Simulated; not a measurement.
# How long does PBE0 take for UThC2?

The system is a crystal of composition UThC2. A run at the PBE0 level (4 atoms, 6×6×6 k mesh) took 7.0 min, on 4 threads of an Arm Neoverse V1, building on an earlier run.

Cell: 4 atoms, space group R-3m, edges of 6.443 Å, angles of 33.6°, 18.22 Å³ per atom. Single points with forces, stress and populations, computed with an electronic-structure code. Settings: plane waves to 420 eV with PAW; a 6×6×6 k mesh; spin-polarised. Each run used 4 threads of an Arm Neoverse V1.

| Method | Gap (eV) | Pressure (GPa) | Largest force (eV/Å) | Net moment (μB) | Wall time | Notes |
| --- | --- | --- | --- | --- | --- | --- |
| PBE | none | −10.0 | 1.484 | 0.00 | 13 s | also fields on a grid |
| PBE0 | none | −4.9 | 0.872 | 1.64 | 7.0 min | started from an earlier run; also DOS |

No cost ratio is given, since the runs differ in settings. The forces show that the atoms are well away from equilibrium.

The PBE0 run was launched with `dft run input.yaml --threads 4 --pin off --max-ram 6144MiB --backend cpu --events-out ev --progress --plain --runs-dir out`.

Times are wall-clock times, each measured once on a host shared with other jobs, which makes it rough. The times of the program are those of a development build of December 2026. With spin, its times can include a search for a lower state. Some runs may not have reached the lowest state. Results belong to these settings; their convergence is not shown here.
